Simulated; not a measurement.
# What HF and r²SCAN cost for CHMg2Te

CHMg2Te (SMILES [Te][CH]1[Mg][Mg]1) has 5 atoms, and is taken here as neutral and with spin multiplicity 2. A run at the r²SCAN-D4/def2-SVP level (81 basis functions) needed 3.9 s, on 1 thread of an Intel Xeon 6975P-C (Granite Rapids). Every run below took under ten seconds.

Neighbour distances: C–Te 2.07 Å, Mg–Mg 2.95 Å, Mg–C 2.14 Å, C–H 1.11 Å. Single points, computed with an electronic-structure code. Settings: unrestricted. Each one ran with 1 thread of an Intel Xeon 6975P-C (Granite Rapids).
- r²SCAN-D4 (def2-SVP, 81 functions; no search from other starts; core potential): 3.9 s; energy −706.66360 hartree
- HF (STO-3G, 51 functions): 2.7 s; energy −6979.18550 hartree

No cost ratio is given, since the runs differ in settings. ⟨S²⟩ of the unrestricted determinant reaches 1.50, against 0.75 for a pure spin state.

The r²SCAN-D4/def2-SVP run was launched with `dft run input.yaml --threads 1 --pin off --max-ram 2610MiB --events-out events.jsonl --progress --plain --runs-dir runs`.

Each time is the wall time of a single run on a host shared with other jobs, which makes it rough. The times of the program are those of a development build of December 2026. Unless noted, its times include a search for a lower state from other starts. Results belong to these settings; their convergence is not shown here.
